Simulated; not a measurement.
How long does CCSD(T) take for B3N4H6Cl?

B3N4H6Cl (SMILES NN1BNB(Cl)NB1) has 14 atoms, and is taken here as neutral and with spin multiplicity 1. A run at the CCSD(T)/def2-SVP level (146 basis functions) needed 3.1 min, on 2 threads of an AMD EPYC (Zen 3). Every run below took under five minutes.

Neighbour distances include: B–Cl 1.79 Å, N–N 1.43 Å, B–N 1.42 to 1.43 Å, N–H 1.01 to 1.02 Å. Single points, computed with an electronic-structure code. Hardware for each run: 2 threads of an AMD EPYC (Zen 3).

Method   Basis                       Energy (hartree)  Correlation energy (hartree)  Wall time  Notes
MP2      def2-TZVPP (343 functions)  −756.53379        −1.29426                      61 s       12 frozen orbitals
CCSD(T)  def2-SVP (146 functions)    −755.87764        −1.12515                      3.1 min    12 frozen orbitals

No ratio is drawn from the two times, since the runs differ in settings.

Another geometry was used too. Neighbour distances include: B–Cl 1.75 Å, N–N 1.43 Å, B–N 1.41 to 1.42 Å, N–H 1.01 to 1.02 Å. Single point, computed with an electronic-structure code. Settings: def2-SVP (146 functions); no search from other starts. r²SCAN-D4 took 9.0 s on 2 threads of an AMD EPYC (Zen 3). Result: energy −757.06673 hartree, HOMO–LUMO gap 4.67 eV.

The CCSD(T)/def2-SVP run was launched with:
    dft run input.yaml --threads 2 --pin off --max-ram 5220MiB --events-out events.jsonl --progress --plain --runs-dir runs

Times are wall-clock times, each measured once on a shared host, where other jobs can slow it. The program was a development build of December 2026, and later builds may differ in speed. Unless noted, its times include a search for a lower state from other starts. Results belong to these settings; their convergence is not shown here.
